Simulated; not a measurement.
# The cost of calculations on Ti6TaN8

The system is a supercell of composition Ti6TaN8. A run at the r²SCAN level (15 atoms, 4×4×4 k mesh) took 7.1 s, on 8 threads of an Intel Xeon 6975P-C (Granite Rapids).

Cell: 15 atoms, edges of 6.006 Å, angles of 60°, 10.21 Å³ per atom. Single points with forces, run with an electronic-structure code. Settings: a 4×4×4 k mesh; no spin polarisation. Hardware for each run: 8 threads of an Intel Xeon 6975P-C (Granite Rapids).
- LDA (plane waves to 420 eV with PAW (an earlier set)): 3.7 s; no gap, largest force 0.255 eV/Å
- PBEsol (plane waves to 420 eV with PAW (an earlier set)): 3.5 s; no gap, largest force 0.102 eV/Å
- r²SCAN (plane waves to 500 eV with PAW (an earlier set)): 7.1 s; no gap, largest force 0.200 eV/Å

No ratio to LDA is drawn for r²SCAN, since the runs differ in settings.

The r²SCAN run was launched with `dft run input.yaml --threads 8 --pin off --max-ram 19783MiB --backend cpu --events-out ev --progress --plain --runs-dir out`.

Times are wall-clock times, each measured once on a shared host, where other jobs can slow it. The times of the program are those of a development build of December 2026. Results belong to these settings; their convergence is not shown here.
